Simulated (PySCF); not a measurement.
C2H10BOP at 8 levels of theory: results, times and hardware

C2H10BOP (SMILES C[O+](C)[BH2-]P) has 15 atoms, and is taken here as neutral and with spin multiplicity 1. A run at the MP2/6-31G** level (124 basis functions) finished in 2.1 min in PySCF, on 1 thread of an Intel Xeon at 2.5 GHz (Skylake/Cascade Lake).

Neighbour distances include: B–P 1.95 Å, C–O 1.42 Å, B–O 1.65 Å, P–H 1.39 Å. Single points, computed with PySCF 2.14.0. Each one ran with 1 thread of an Intel Xeon at 2.5 GHz (Skylake/Cascade Lake).

Method  Basis                     Energy (hartree)  Correlation energy (hartree)  HOMO–LUMO gap (eV)  Dipole (D)  Wall time  Notes
SVWN5   cc-pVDZ (124 functions)   −520.72918        –                             5.09                5.76        2.1 min    also forces
TPSS    3-21G (69 functions)      −520.94082        –                             5.82                6.73        87 s       also forces
HF      def2-SVP (124 functions)  −521.55617        –                             12.92               6.42        49 s       also forces
B3LYP   def2-SVP (124 functions)  −523.39932        –                             6.77                5.96        2.3 min    also forces
PBE0    def2-SVP (124 functions)  −523.02348        –                             7.32                6.11        2.7 min    also forces
B2PLYP  3-21G (69 functions)      −520.44526        –                             –                   –           42 s       9 frozen orbitals
MP2     6-31G** (124 functions)   −522.48234        −0.69573                      –                   –           2.1 min    9 frozen orbitals; also forces

On like hardware and at like settings, PBE0/def2-SVP took about 3.3 times as long as HF/def2-SVP. No ratio to HF/def2-SVP is drawn for B2PLYP/3-21G or MP2/6-31G**, since the runs differ in settings.

Another geometry was used too. Neighbour distances include: B–P 1.97 Å, C–O 1.42 to 1.43 Å, B–O 1.65 Å, P–H 1.42 to 1.43 Å. NMR calculations, computed with PySCF 2.14.0 (with in-house routines). Settings: pcSseg-1 (142 functions); density fitting. Hardware for each run: 1 thread of an Arm Neoverse N1.

Method  Mean C shielding (ppm)  Mean H shielding (ppm)  HOMO–LUMO gap (eV)  Wall time
PBE     112.9                   27.92                   4.88                26 s
B3LYP   113.1                   28.19                   6.39                17 s

With matching settings and hardware, B3LYP took about 0.64 times as long as PBE. A ratio under one can come from fewer iterations or a quieter host.

The MP2/6-31G** run was launched with:
    OMP_NUM_THREADS=1 python input.py

Times are wall-clock times, each measured once on a host shared with other jobs, which makes it rough. Results belong to these settings; their convergence is not shown here.
